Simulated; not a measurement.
# In12P11F: results and run times by method

The system is a supercell of composition In12P11F with a charge of +1 per cell. A run at the HSE06 level (24 atoms, 1×1×1 shifted k mesh) took 19 s, on one NVIDIA H100 GPU and 4 threads of an AMD EPYC 7R13 (Zen 3). Every run below took under a minute.

Cell: 24 atoms, edges of 8.313, 8.313 and 12.469 Å, angles of 60°, 25.39 Å³ per atom. Single points with forces, populations and analysis of states, run with an electronic-structure code. Settings: a 1×1×1 shifted k mesh; spin-polarised; symmetry off.

| Method | Basis | Gap (eV) | Largest force (eV/Å) | Net moment (μB) | Wall time | Hardware |
| --- | --- | --- | --- | --- | --- | --- |
| r²SCAN | PAW, 500 eV | 0.35 | 0.089 | 1.00 | 57 s | 4 threads, AMD EPYC 7R13 (Zen 3) |
| HSE06 | PAW, 420 eV | 0.77 | 0.103 | 1.00 | 19 s | 1 × NVIDIA H100 + 4 threads, AMD EPYC 7R13 (Zen 3) |

No ratio is drawn from the two times, since the runs differ in hardware and settings. At one k point in this cell, the results of HSE06 may be off.

The HSE06 run was launched with `dft run in.yaml --threads 4 --pin off --max-ram 61750MiB --runs-dir r --events-out ev --progress --plain --backend cuda --devices 0, --max-vram 37GiB`.

Each time is the wall time of a single run on a shared host, where other jobs can slow it. Other jobs may have used the GPU too. The times of the program are those of a development build of December 2026. With spin, its times can include a search for a lower state. Gaps lie between the cell's highest filled and lowest empty level on the k mesh. The 1×1×1 mesh is coarse, and a denser one would cost more. Results belong to these settings; their convergence is not shown here.
